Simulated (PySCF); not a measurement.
# Timings for C4BiN4O4: TPSS, B3LYP and more

C4BiN4O4 has 13 atoms, and is taken here with a charge of −1 and with spin multiplicity 1. A run at the B3LYP level (194 basis functions) took 17 s in PySCF, on 4 threads of an Arm Neoverse V1, building on an earlier run. Every run below took under a minute.

Neighbour distances: Bi–N 2.35 Å, C–O 1.20 Å, C–N 1.22 Å. Single points with forces, computed with PySCF 2.14.0. Settings: Bi def2-SVP with ECP60, N def2-SVP, C def2-SVP, O def2-SVP (194 functions); density fitting; started from an earlier run. Hardware for each run: 4 threads of an Arm Neoverse V1.

| Method | Energy (hartree) | HOMO–LUMO gap (eV) | Wall time |
| --- | --- | --- | --- |
| TPSS | −886.65381 | 1.44 | 23 s |
| B3LYP | −886.66101 | 2.56 | 17 s |
| CAM-B3LYP | −886.27664 | 4.87 | 24 s |
| TPSSh | −886.54813 | 2.04 | 25 s |

No ratio to TPSS is drawn for B3LYP, CAM-B3LYP or TPSSh, because of a start from an earlier run.

The B3LYP run was launched with `OMP_NUM_THREADS=4 python run.py`.

Each time is the wall time of a single run on a shared host, where other jobs can slow it. The results hold for the settings shown, and need not be converged.
